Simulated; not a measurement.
# What PBE and HSE06 cost for YAuO2

The system is a crystal of composition YAuO2. A run at the HSE06 level (8 atoms, 6×6×2 k mesh) finished in 43 s, on one NVIDIA H100 GPU and 2 threads of an AMD EPYC 7R13 (Zen 3). Every run below took under a minute.

Cell: 8 atoms, space group P6_3/mmc, edges of 3.556, 3.556 and 12.050 Å, angles of 90°, 90° and 120°, 16.50 Å³ per atom. Single points with forces and stress, run with an electronic-structure code. Settings: no spin polarisation.

| Method | Basis | k mesh | Gap (eV) | Pressure (GPa) | Largest force (eV/Å) | Wall time | Hardware | Notes |
| --- | --- | --- | --- | --- | --- | --- | --- | --- |
| PBE | PAW, 420 eV | 12×12×2 | 2.71 | 2.4 | 0.096 | 9.4 s | 2 threads, AMD EPYC 7R13 (Zen 3) | also bands on a path and fields on a grid |
| r²SCAN | PAW, 500 eV | 9×9×2 | 3.25 | 0.0 | 0.000 | 8.1 s | 2 threads, Arm Neoverse V2 |  |
| HSE06 | PAW, 420 eV | 6×6×2 | 3.65 | −0.3 | 0.047 | 43 s | 1 × NVIDIA H100 + 2 threads, AMD EPYC 7R13 (Zen 3) | also bands on a path |
| PBE0 | PAW, 420 eV | 6×6×2 | 4.32 | −0.3 | 0.041 | 42 s | 1 × NVIDIA H100 + 2 threads, AMD EPYC 7R13 (Zen 3) | also bands on a path and fields on a grid |

No ratio to PBE is drawn for r²SCAN, HSE06 or PBE0, since the runs differ in hardware and settings.

Starting cell: 8 atoms, space group P6_3/mmc, edges of 3.584, 3.584 and 12.106 Å, angles of 90°, 90° and 120°, 16.83 Å³ per atom. Relaxation of cell and atoms, run with an electronic-structure code. Settings: plane waves to 500 eV with PAW; a 12×12×2 k mesh; no spin polarisation. r²SCAN took 44 s on 2 threads of an AMD EPYC 7R13 (Zen 3). Result: relaxed volume 16.50 Å³/atom, gap 3.07 eV.

The r²SCAN (relaxation) run was launched with `dft run input.yaml --threads 2 --pin off --max-ram 18432MiB --backend cpu --events-out ev --progress --plain --runs-dir out`.

Times are wall-clock times, each measured once on a shared host, where other jobs can slow it. Other jobs may have used the GPU too. The program was a development build of December 2026, and later builds may differ in speed. Gaps are read on the k mesh, which can miss the band edges. Results belong to these settings; their convergence is not shown here.
